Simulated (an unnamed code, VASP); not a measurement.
# What r²SCAN cost for RuTeSe

The system is a crystal of composition RuTeSe. A relaxation of cell and atoms at the r²SCAN+rVV10 level (12 atoms, 4×4×4 k mesh) finished in 88 min in VASP, with 1 MPI rank on an Intel Xeon (Emerald Rapids).

Starting cell: 12 atoms, space group P2_13, edges of 6.152 Å, angles of 90°, 19.41 Å³ per atom. Relaxation of cell and atoms, computed with VASP 6.6.1. Settings: plane waves to 550 eV with PAW (Ru_pv, Se, Te); a 4×4×4 k mesh; no spin polarisation. r²SCAN+rVV10 took 88 min with 1 MPI rank on an Intel Xeon (Emerald Rapids). Result: relaxed volume 19.83 Å³/atom, gap 0.53 eV.

The time of r²SCAN+rVV10 includes a first relaxation with PBE, which took 15 min.

Starting cell: 12 atoms, space group P2_13, edges of 6.246 Å, angles of 90°, 20.31 Å³ per atom. Relaxation of cell and atoms, computed with the unnamed code. Settings: plane waves to 420 eV with PAW; a 4×4×4 k mesh; no spin polarisation. PBEsol result: relaxed volume 19.41 Å³/atom, gap 0.21 eV.

Each step of the r²SCAN+rVV10 run was launched with `mpirun -np 1 vasp_std > vasp.out`.

Each time is the wall time of a single run on a host shared with other jobs, which makes it rough. The unnamed code was a development build of December 2026. Gaps are read on the k mesh, which can miss the band edges. The results hold for the settings shown, and need not be converged.
